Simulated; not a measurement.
# C4H10AlClS at 3 levels of theory: results, times and hardware

C4H10AlClS (SMILES CCCC[S][AlH][Cl]) has 17 atoms, and is taken here as neutral and with spin multiplicity 1. A run at the CCSD(T)/def2-SVP level (160 basis functions) took 44 s, on 4 threads of an Arm Neoverse V1. Every run below took under a minute.

Neighbour distances include: Al–Cl 2.10 Å, Al–S 2.17 Å, C–S 1.85 Å, C–C 1.52 to 1.53 Å. Single points, run with an electronic-structure code. Each one ran with 4 threads of an Arm Neoverse V1.

| Method | Basis | Energy (hartree) | Correlation energy (hartree) | Wall time | Notes |
| --- | --- | --- | --- | --- | --- |
| MP2 | def2-TZVPP (390 functions) | −1257.59230 | −1.13946 | 14 s | 19 frozen orbitals |
| CCSD(T) | def2-SVP (160 functions) | −1256.91746 | −1.01425 | 44 s | 19 frozen orbitals |

No ratio is drawn from the two times, since the runs differ in settings.

Another geometry was used too. Neighbour distances include: Al–Cl 2.02 Å, Al–S 2.20 Å, C–S 1.85 Å, C–C 1.52 Å. Single point, run with an electronic-structure code. Settings: def2-SVP (160 functions); no search from other starts. r²SCAN-D4 took 2.9 s on 4 threads of an Arm Neoverse V1. Result: energy −1258.72854 hartree.

The CCSD(T)/def2-SVP run was launched with `dft run input.yaml --threads 4 --pin off --max-ram 7830MiB --events-out events.jsonl --progress --plain --runs-dir runs`.

Times are wall-clock times, each measured once on a host shared with other jobs, which makes it rough. The times of the program are those of a development build of December 2026. Unless noted, its times include a search for a lower state from other starts. Results belong to these settings; their convergence is not shown here.
